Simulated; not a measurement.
# Timings for C8H7O: HF and r²SCAN

C8H7O (SMILES CC#Cc1cccc[o+]1) has 16 atoms, and is taken here with a charge of +1 and with spin multiplicity 1. A run at the r²SCAN-D4/def2-SVP level (161 basis functions) needed 2.3 s, on 4 threads of an Arm Neoverse V1. Every run below took under ten seconds.

Neighbour distances: C–O 1.32 to 1.33 Å, C–C 1.21 to 1.42 Å, C–H 1.08 to 1.09 Å. Single points, computed with an electronic-structure code. Each run used 4 threads of an Arm Neoverse V1.

| Method | Basis | Energy (hartree) | Wall time | Notes |
| --- | --- | --- | --- | --- |
| r²SCAN-D4 | def2-SVP (161 functions) | −383.45218 | 2.3 s | no search from other starts |
| HF | STO-3G (52 functions) | −376.88897 | 0.24 s |  |

No ratio is drawn from the two times, since the runs differ in settings.

The r²SCAN-D4/def2-SVP run was launched with `dft run input.yaml --threads 4 --pin off --max-ram 7830MiB --events-out events.jsonl --progress --plain --runs-dir runs`.

Times are wall-clock times, each measured once on a shared host, where other jobs can slow it. The times of the program are those of a development build of December 2026. Unless noted, its times include a search for a lower state from other starts. The results hold for the settings shown, and need not be converged.
